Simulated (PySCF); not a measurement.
What SVWN5 and CCSD(T) cost for CH5AlCl

CH5AlCl (SMILES [CH3][AlH2-][Cl]) has 8 atoms, and is taken here with a charge of −1 and with spin multiplicity 1. A run at the CCSD(T)/def2-SVP level (75 basis functions) finished in 61 s in PySCF, on 1 thread of an Arm Neoverse V1. Every run below took under five minutes.

Neighbour distances: Al–Cl 2.10 Å, Al–C 2.04 Å, Al–H 1.60 Å, C–H 1.10 Å. The geometry need not be a minimum. Single points, computed with PySCF 2.14.0. Each one ran with 1 thread of an Arm Neoverse V1.

Method   Basis                    Energy (hartree)  Correlation energy (hartree)  HOMO–LUMO gap (eV)  Wall time  Notes
SVWN5    STO-3G (28 functions)    −733.74534        –                             10.53               2.1 s      sfX2C; density fitting
CCSD(T)  def2-SVP (75 functions)  −742.48625        −0.44042                      –                   61 s

No cost ratio is given, since the runs differ in settings. The highest filled level lies above zero in at least one run, where the extra charge is then held only by the finite basis.

Another geometry was used too. Neighbour distances: Al–Cl 2.23 Å, Al–C 2.01 Å, Al–H 1.64 Å, C–H 1.11 Å. Single point, computed with PySCF 2.14.0 (with in-house routines). Settings: ma-def2-SVP (87 functions); density fitting; continuum solvent, dichloromethane. M06-2X took 5.4 s on 1 thread of an Intel Xeon at 2.7 GHz. Result: energy −743.64462 hartree, HOMO–LUMO gap 8.17 eV.

The CCSD(T)/def2-SVP run was launched with:
    OMP_NUM_THREADS=1 python job.py

Each time is the wall time of a single run on a shared host, where other jobs can slow it. The results hold for the settings shown, and need not be converged.
